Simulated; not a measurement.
LaCuAl3: results and run times by method

The system is a crystal of composition LaCuAl3. A relaxation of cell and atoms at the r²SCAN level (5 atoms, 10×10×10 k mesh) needed 23 s, on 8 threads of an Intel Xeon 6975P-C (Granite Rapids). Every run below took under a minute.

Starting cell: 5 atoms, space group I4mm, edges of 6.153 Å, angles of 139.2°, 139.2° and 59.1°, 19.74 Å³ per atom. Relaxations of cell and atoms, run with an electronic-structure code. Settings: a 10×10×10 k mesh; no spin polarisation.

Method  Basis        Relaxed volume (Å³/atom)  Gap (eV)  Wall time  Hardware                                        Notes
PBE     PAW, 420 eV  19.80                     none      28 s       8 threads, AMD EPYC 7R43 (Zen 3)
PBEsol  PAW, 420 eV  19.19                     none      25 s       8 threads, AMD EPYC 7R43 (Zen 3)
r²SCAN  PAW, 500 eV  19.60                     none      23 s       8 threads, Intel Xeon 6975P-C (Granite Rapids)  also fields on a grid

No ratio to PBE is drawn for r²SCAN, since the runs differ in hardware and settings.

The r²SCAN run was launched with:
    dft run input.yaml --threads 8 --pin off --max-ram 14336MiB --backend cpu --events-out ev --progress --plain --runs-dir out

Times are wall-clock times, each measured once on a shared host, where other jobs can slow it. The times of the program are those of a development build of December 2026. The results hold for the settings shown, and need not be converged.
